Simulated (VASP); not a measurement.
# What PBE and r²SCAN cost for Ta3BN3

The system is a crystal of composition Ta3BN3. A run at the r²SCAN level (7 atoms, 8×8×6 k mesh) took 15 min in VASP, with 1 MPI rank on an Intel Xeon.

Cell: 7 atoms, space group Pmm2, edges of 3.707, 4.268 and 6.264 Å, angles of 90°, 14.16 Å³ per atom. Single points with forces and stress, run with VASP 6.6.1. Settings: an 8×8×6 k mesh; no spin polarisation. Each run used 1 MPI rank on an Intel Xeon.
- PBE (plane waves to 600 eV with PAW (B, N, Ta_pv)): 4.2 min; no gap, pressure 0.4 GPa, largest force 0.085 eV/Å
- r²SCAN (plane waves to 660 eV with PAW (B, N, Ta_pv); also fields on a grid): 15 min; no gap, pressure −2.5 GPa, largest force 0.190 eV/Å

No ratio is drawn from the two times, since the runs differ in settings. The time of r²SCAN includes a first step with PBE, which took 4.5 min.

Each step of the r²SCAN run was launched with `mpirun -np 1 vasp_std > vasp.out`.

Each time is the wall time of a single run on a host shared with other jobs, which makes it rough. Results belong to these settings; their convergence is not shown here.
